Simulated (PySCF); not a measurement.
# C7H11Cl: results and run times by method

C7H11Cl (SMILES CCC1(Cl)CC12CC2) has 19 atoms, and is taken here as neutral and with spin multiplicity 1. An NMR calculation at the PBE0/pcSseg-1 level (198 basis functions) finished in 40 s in PySCF, on 1 thread of an Arm Neoverse V2.

Neighbour distances: C–Cl 1.77 Å, C–C 1.48 to 1.53 Å, C–H 1.08 to 1.09 Å. NMR calculations with field gradients, computed with PySCF 2.14.0 (with in-house routines). Settings: density fitting. Each run used 1 thread of an Arm Neoverse V2.

| Method | Basis | Mean C shielding (ppm) | Mean H shielding (ppm) | HOMO–LUMO gap (eV) | Wall time | Notes |
| --- | --- | --- | --- | --- | --- | --- |
| PBE0 | pcSseg-1 (198 functions) | 161.3 | 30.51 | 8.40 | 40 s | also fields on a grid |
| X3LYP | MINI (55 functions) | 202.3 | 29.46 | 8.57 | 6.4 s |  |

No cost ratio is given, since the runs differ in settings.

Times are wall-clock times, each measured once on a host shared with other jobs, which makes it rough. The results hold for the settings shown, and need not be converged.
